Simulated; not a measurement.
# How long does PBE0 take for C8H21GaSe?

C8H21GaSe has 31 atoms, and is taken here as neutral and with spin multiplicity 3, which need not be its ground state. A run at the PBE0-D4/def2-SVP level (281 basis functions) finished in 33 s, on 4 threads of an Arm Neoverse V2.

Neighbour distances include: Ga–Se 2.69 Å, C–Se 1.96 Å, Ga–C 2.02 Å, C–C 1.53 to 1.54 Å. Single points, run with an electronic-structure code. Settings: def2-SVP (281 functions); unrestricted; no search from other starts. Each one ran with 4 threads of an Arm Neoverse V2.

| Method | Energy (hartree) | Wall time | Notes |
| --- | --- | --- | --- |
| PBE-D4 | −4641.87026 | 18 s | started from an earlier run |
| r²SCAN-D4 | −4642.74175 | 36 s | started from an earlier run |
| PBE0-D4 | −4642.04648 | 33 s |  |

No ratio to PBE-D4 is drawn for r²SCAN-D4 or PBE0-D4, because of different settings or a start from an earlier run.

The PBE0-D4 run was launched with `dft run in.yaml --threads 4 --pin off --events-out ev --progress --plain --max-ram 6963MiB`.

Times are wall-clock times, each measured once on a host shared with other jobs, which makes it rough. The times of the program are those of a development build of December 2026. The results hold for the settings shown, and need not be converged.
